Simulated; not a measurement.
# Mg3Rh: results and run times by method

The system is a periodic cell of composition Mg3Rh. A relaxation of cell and atoms at the r²SCAN level (24 atoms, 5×5×4 k mesh) finished in 95 s, on 6 threads of an Intel Xeon 6975P-C (Granite Rapids). Every run below took under five minutes.

Starting cell: 24 atoms, space group P6_3cm, edges of 7.905, 7.905 and 8.256 Å, angles of 90°, 90° and 120°, 18.62 Å³ per atom. Relaxation of cell and atoms, run with an electronic-structure code. Settings: plane waves to 500 eV with PAW (an earlier set); a 5×5×4 k mesh; no spin polarisation. r²SCAN took 95 s on 6 threads of an Intel Xeon 6975P-C (Granite Rapids). Result: relaxed volume 18.48 Å³/atom, no gap.

Starting cell: 24 atoms, space group P6_3cm, edges of 7.883, 7.883 and 8.207 Å, angles of 90°, 90° and 120°, 18.40 Å³ per atom. Relaxation of cell and atoms, computed with an electronic-structure code. Settings: plane waves to 420 eV with PAW; a 6×6×6 k mesh; no spin polarisation. PBE took 2.3 min on 4 threads of an Intel Xeon 6975P-C (Granite Rapids). Result: relaxed volume 18.86 Å³/atom, no gap.

The r²SCAN run was launched with `dft run input.yaml --threads 6 --pin off --max-ram 14336MiB --backend cpu --events-out ev --progress --plain --runs-dir out`.

Times are wall-clock times, each measured once on a shared host, where other jobs can slow it. The times of the program are those of a development build of December 2026. Results belong to these settings; their convergence is not shown here.
